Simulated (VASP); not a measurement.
Al30NO48: results and run times by method

The system is a supercell of composition Al30NO48. A run at the r²SCAN level (79 atoms, 1×1×1 k mesh) finished in 17 min in VASP, on one NVIDIA H100 GPU and 1 MPI rank on an AMD EPYC 7R13 (Zen 3).

Cell: 79 atoms, edges of 10.361 Å, angles of 55.3°, 8.87 Å³ per atom. Single points with forces, stress and populations, run with VASP 6.6.1. Settings: a 1×1×1 k mesh; spin-polarised; total moment held. Each one ran with one NVIDIA H100 GPU and 1 MPI rank on an AMD EPYC 7R13 (Zen 3).

Method  Basis                   Pressure (GPa)  Largest force (eV/Å)  Net moment (μB)  Wall time
PBE     PAW (Al, N, O), 520 eV  2.4             0.359                 1.00             6.9 min
r²SCAN  PAW (Al, N, O), 580 eV  −5.3            0.235                 1.00             17 min

No ratio is drawn from the two times, since the runs differ in settings. The time of r²SCAN includes a first step with PBE, which took 7.3 min. A busy host probably lengthened the runs of PBE and r²SCAN.

Each step of the r²SCAN run was launched with:
    mpirun -np 1 vasp_gam > vasp.out

Each time is the wall time of a single run on a host shared with other jobs, which makes it rough. Other jobs may have used the GPU too. The 1×1×1 mesh is coarse, and a denser one would cost more. Results belong to these settings; their convergence is not shown here.
